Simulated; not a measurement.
# What PBE and CCSD(T) cost for C3H3B

C3H3B has 7 atoms, and is taken here as neutral and with spin multiplicity 1. A run at the CCSD(T)/def2-TZVPP level (166 basis functions) finished in 29 s, on 2 threads of an Arm Neoverse V1.

Neighbour distances: C–C 1.28 to 1.33 Å, B–C 1.54 Å, C–H 1.09 Å, B–H 1.19 Å. Single points, run with an electronic-structure code. Settings: def2-TZVPP (166 functions). Each run used 2 threads of an Arm Neoverse V1.
- PBE-D4: 1.8 s; energy −140.61610 hartree
- r²SCAN-D4: 3.2 s; energy −140.71992 hartree
- B3LYP-D4: 2.2 s; energy −140.83290 hartree
- PBE0-D4: 2.1 s; energy −140.62606 hartree, HOMO–LUMO gap 3.93 eV
- ωB97M-V: 7.5 s; energy −140.75063 hartree
- CCSD(T) (4 frozen orbitals): 29 s; energy −140.48095 hartree, correlation energy −0.58607 hartree

On like hardware and at like settings, r²SCAN-D4 took about 1.8 times as long as PBE-D4, ωB97M-V about 4.3 times and CCSD(T) about 16 times.

The CCSD(T) run was launched with `dft run in.yaml --threads 2 --pin off --events-out ev --progress --plain --max-ram 4352MiB`.

Times are wall-clock times, each measured once on a host shared with other jobs, which makes it rough. The times of the program are those of a development build of December 2026. Unless noted, its times include a search for a lower state from other starts. Results belong to these settings; their convergence is not shown here.
